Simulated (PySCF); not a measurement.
# C4H13FOSi2 at 2 levels of theory: results, times and hardware

C4H13FOSi2 (SMILES CO[SiH](C)[Si](C)(C)F) has 21 atoms, and is taken here as neutral and with spin multiplicity 1. An NMR calculation at the WP04/pcSseg-1 level (215 basis functions) finished in 43 s in PySCF, on 1 thread of an Arm Neoverse V1. Every run below took under a minute.

Neighbour distances include: Si–Si 2.32 Å, Si–F 1.64 Å, Si–O 1.63 Å, Si–C 1.89 to 1.91 Å. NMR calculations, run with PySCF 2.14.0 (with in-house routines). Settings: density fitting. Each one ran with 1 thread of an Arm Neoverse V1.

| Method | Basis | Mean C shielding (ppm) | Mean H shielding (ppm) | HOMO–LUMO gap (eV) | Wall time | Notes |
| --- | --- | --- | --- | --- | --- | --- |
| KT2 | cc-pVDZ (185 functions) | 183.0 | 30.16 | 4.91 | 57 s |  |
| WP04 | pcSseg-1 (215 functions) | 160.5 | 30.60 | 6.78 | 43 s | continuum solvent, benzene |

No ratio is drawn from the two times, since the runs differ in settings.

Times are wall-clock times, each measured once on a shared host, where other jobs can slow it. The results hold for the settings shown, and need not be converged.
